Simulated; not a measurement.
C5H5ClFZr at 8 levels of theory: results, times and hardware

C5H5ClFZr has 13 atoms, and is taken here as neutral and with spin multiplicity 2. A run at the CCSD(T)/def2-TZVPP level (354 basis functions) finished in 72 s, on one NVIDIA H100 GPU and 2 threads of an AMD EPYC 7R13 (Zen 3).

Neighbour distances include: Zr–Cl 2.38 Å, Zr–F 1.92 Å, Zr–C 2.45 to 2.53 Å, C–C 1.41 to 1.42 Å. Single points, run with an electronic-structure code. Settings: unrestricted; core potential. Hardware for each run: one NVIDIA H100 GPU and 2 threads of an AMD EPYC 7R13 (Zen 3).

Method   Basis                       Energy (hartree)  Correlation energy (hartree)  Wall time  Notes
PBE      def2-TZVP (293 functions)   −800.41938        –                             6.0 s
r²SCAN   def2-TZVP (293 functions)   −800.78881        –                             7.5 s
B3LYP    def2-TZVP (293 functions)   −800.97020        –                             4.5 s
PBE0     def2-TZVP (293 functions)   −800.45389        –                             7.0 s
ωB97M-V  def2-TZVP (293 functions)   −800.73806        –                             14 s
B2PLYP   def2-TZVP (293 functions)   −800.42348        –                             10 s       15 frozen orbitals
MP2      def2-QZVPP (643 functions)  −799.51759        −1.44958                      15 s       15 frozen orbitals
CCSD(T)  def2-TZVPP (354 functions)  −799.48382        −1.44393                      72 s       15 frozen orbitals

No ratio to PBE/def2-TZVP is drawn for the higher levels, because of different settings or searches for a lower state.

The CCSD(T)/def2-TZVPP run was launched with:
    dft run in.yaml --threads 2 --pin off --events-out ev --progress --plain --max-ram 34560MiB --backend cuda --devices 0, --max-vram 37GiB

Each time is the wall time of a single run on a shared host, where other jobs can slow it. Other jobs may have used the GPU too. The program was a development build of December 2026, and later builds may differ in speed. Unless noted, its times include a search for a lower state from other starts. The results hold for the settings shown, and need not be converged.
